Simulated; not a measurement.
# What r²SCAN and B3LYP cost for AlH2OClF2

AlH2OClF2 has 7 atoms, and is taken here as neutral and with spin multiplicity 1. A geometry optimisation at the B3LYP-D4/def2-SVP level (88 basis functions) needed 53 s, on 2 threads of an Arm Neoverse V1. Every run below took under five minutes.

Neighbour distances at the start: Al–F 1.65 Å, Al–O 1.75 Å, Cl–H 1.34 Å, O–H 0.96 Å. No bond of normal length joins AlHOF2 and HCl, which come within 2.21 Å. Geometry optimisation, computed with an electronic-structure code. Settings: def2-SVP (88 functions). B3LYP-D4 took 53 s on 2 threads of an Arm Neoverse V1. Result: energy −978.60618 hartree, dipole 5.34 D.

Neighbour distances at the start: Al–F 1.65 Å, Al–O 1.75 Å, Cl–H 1.34 Å, O–H 0.97 Å. No bond of normal length joins AlHOF2 and HCl, which come within 2.20 Å. Geometry optimisation, computed with an electronic-structure code. Settings: def2-SVP (88 functions). r²SCAN-D4 took 66 s on 2 threads of an AMD EPYC 7R43 (Zen 3). Result: energy −978.39661 hartree, dipole 5.30 D.

The B3LYP-D4 run was launched with `dft run input.yaml --threads 2 --pin off --max-ram 3072MiB --backend cpu --events-out ev --progress --plain --runs-dir out`.

Times are wall-clock times, each measured once on a shared host, where other jobs can slow it. The program was a development build of December 2026, and later builds may differ in speed. Unless noted, its times include a search for a lower state from other starts. The results hold for the settings shown, and need not be converged.
